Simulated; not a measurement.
# Cu3Se: results and run times by method

Cu3Se has 4 atoms, and is taken here with a charge of +1 and with spin multiplicity 1. A run at the CCSD(T)/def2-TZVP level (183 basis functions) finished in 29 s, on 4 threads of an Arm Neoverse V2, building on an earlier run. Every run below took under a minute.

Neighbour distances: Cu–Se 2.27 Å, Cu–Cu 2.49 Å. Single points, computed with an electronic-structure code. Settings: no search from other starts. Each run used 4 threads of an Arm Neoverse V2.

| Method | Basis | Energy (hartree) | Correlation energy (hartree) | HOMO–LUMO gap (eV) | Wall time | Notes |
| --- | --- | --- | --- | --- | --- | --- |
| PBE-D4 | def2-TZVP (183 functions) | −7321.91779 | – | 1.94 | 2.5 s | started from an earlier run |
| r²SCAN-D4 | def2-TZVP (183 functions) | −7322.94399 | – | 2.20 | 6.5 s | started from an earlier run |
| HF | 6-31G (108 functions) | −7315.21462 | – | 8.73 | 1.3 s |  |
| B3LYP-D4 | def2-TZVP (183 functions) | −7323.17062 | – | 3.53 | 4.9 s | started from an earlier run |
| PBE0-D4 | def2-TZVP (183 functions) | −7321.97549 | – | 4.01 | 5.5 s | started from an earlier run |
| ωB97M-V | def2-TZVP (183 functions) | −7322.58514 | – | 7.91 | 18 s | started from an earlier run; also forces |
| RPA@PBE | def2-TZVP (183 functions) | −7318.30082 | −1.95729 | – | 6.0 s | 36 frozen orbitals; started from an earlier run |
| CCSD(T) | def2-TZVP (183 functions) | −7317.94608 | −1.43465 | – | 29 s | 36 frozen orbitals; started from an earlier run |

No ratio to PBE-D4/def2-TZVP is drawn for the higher levels, because of different settings or a start from an earlier run.

The CCSD(T)/def2-TZVP run was launched with `dft run in.yaml --threads 4 --pin off --events-out ev --progress --plain --max-ram 4787MiB`.

Times are wall-clock times, each measured once on a host shared with other jobs, which makes it rough. The program was a development build of December 2026, and later builds may differ in speed. The results hold for the settings shown, and need not be converged.
